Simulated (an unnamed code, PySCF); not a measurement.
# The cost of calculations on C2H3IO

C2H3IO (SMILES IC1CO1) has 7 atoms, and is taken here as neutral and with spin multiplicity 1. A run at the CCSD(T)/def2-TZVPP level (185 basis functions) took 2.2 min in the unnamed code, on 2 threads of an Arm Neoverse V1.

Neighbour distances: C–I 2.13 Å, C–O 1.38 to 1.43 Å, C–C 1.45 Å, C–H 1.08 to 1.09 Å. Single points, run with the unnamed code. Settings: core potential. Each run used 2 threads of an Arm Neoverse V1.

| Method | Basis | Energy (hartree) | Correlation energy (hartree) | HOMO–LUMO gap (eV) | Dipole (D) | Wall time | Notes |
| --- | --- | --- | --- | --- | --- | --- | --- |
| LDA | def2-TZVPP (185 functions) | −449.28936 | – | 4.40 | – | 1.4 s |  |
| revPBE-D4 | def2-TZVPP (185 functions) | −450.97608 | – | 4.47 | – | 2.4 s |  |
| B97M-V | def2-TZVPP (185 functions) | −450.92308 | – | 4.97 | – | 12 s |  |
| r²SCAN-D4 | def2-TZVPP (185 functions) | −450.99347 | – | 4.91 | 2.07 | 6.0 s | also forces |
| HSE06-D4 | def2-TZVPP (185 functions) | −450.79441 | – | 5.74 | – | 3.7 s |  |
| PBE0-D4 | def2-TZVPP (185 functions) | −450.80397 | – | 6.51 | – | 3.4 s |  |
| r²SCANh-D4 | def2-TZVPP (185 functions) | −450.97394 | – | 5.67 | – | 6.5 s |  |
| B2PLYP | def2-TZVPP (185 functions) | −450.67140 | – | – | – | 6.5 s | 7 frozen orbitals |
| MP2 | def2-QZVPP (343 functions) | −450.28867 | −1.27448 | – | – | 19 s | 7 frozen orbitals |
| RPA@PBE | def2-TZVPP (185 functions) | −450.46610 | −1.50462 | – | – | 6.5 s | 7 frozen orbitals |
| CCSD(T) | def2-TZVPP (185 functions) | −450.08890 | −1.08303 | – | – | 2.2 min | 7 frozen orbitals |

At the same numerical settings on the same kind of machine, B2PLYP/def2-TZVPP took about 4.7 times as long as LDA/def2-TZVPP, RPA@PBE/def2-TZVPP about 4.7 times and CCSD(T)/def2-TZVPP about 94 times. No ratio to LDA/def2-TZVPP is drawn for r²SCAN-D4/def2-TZVPP or MP2/def2-QZVPP, since the runs differ in settings.

Neighbour distances: C–I 2.13 Å, C–O 1.38 to 1.43 Å, C–C 1.45 Å, C–H 1.08 to 1.09 Å. Single points with forces, computed with PySCF 2.14.0. Each one ran with 1 thread of an Intel Xeon at 2.7 GHz.

| Method | Basis | Energy (hartree) | Correlation energy (hartree) | HOMO–LUMO gap (eV) | Dipole (D) | Notes |
| --- | --- | --- | --- | --- | --- | --- |
| PBE | 3-21G (64 functions) | −7041.55023 | – | 4.59 | 2.20 |  |
| HF | STO-3G (45 functions) | −7001.04249 | – | 15.35 | 1.93 |  |
| ωB97X | STO-3G (45 functions) | −7004.21653 | – | 12.83 | 1.98 |  |
| MP2 | STO-3G (45 functions) | −7001.20124 | −0.15875 | – | – | 21 frozen orbitals |

The CCSD(T)/def2-TZVPP run was launched with `dft run in.yaml --threads 2 --pin off --events-out ev --progress --plain --max-ram 4352MiB`.

Each time is the wall time of a single run on a shared host, where other jobs can slow it. The unnamed code was a development build of December 2026, and later builds may differ in speed. Unless noted, its times include a search for a lower state from other starts. Results belong to these settings; their convergence is not shown here.
